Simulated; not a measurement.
CHAlSeZn at 2 levels of theory: results, times and hardware

CHAlSeZn (SMILES [Zn]1[CH]2[Se][Al]12) has 5 atoms, and is taken here as neutral and with spin multiplicity 1. A run at the r²SCAN-D4/def2-SVP level (100 basis functions) took 6.3 s, on 1 thread of an Arm Neoverse N1. Every run below took under a minute.

Neighbour distances include: Al–Se 2.52 Å, Zn–Al 2.60 Å, C–Se 1.86 Å, Zn–C 2.28 Å. Single points, computed with an electronic-structure code. Hardware for each run: 1 thread of an Arm Neoverse N1.

Method     Basis                     Energy (hartree)  Wall time  Notes
r²SCAN-D4  def2-SVP (100 functions)  −4461.30644       6.3 s      no search from other starts
HF         STO-3G (51 functions)     −4407.69622       9.9 s

No cost ratio is given, since the runs differ in settings.

The r²SCAN-D4/def2-SVP run was launched with:
    dft run input.yaml --threads 1 --pin off --max-ram 2610MiB --events-out events.jsonl --progress --plain --runs-dir runs

Each time is the wall time of a single run on a host shared with other jobs, which makes it rough. The times of the program are those of a development build of December 2026. Unless noted, its times include a search for a lower state from other starts. The results hold for the settings shown, and need not be converged.
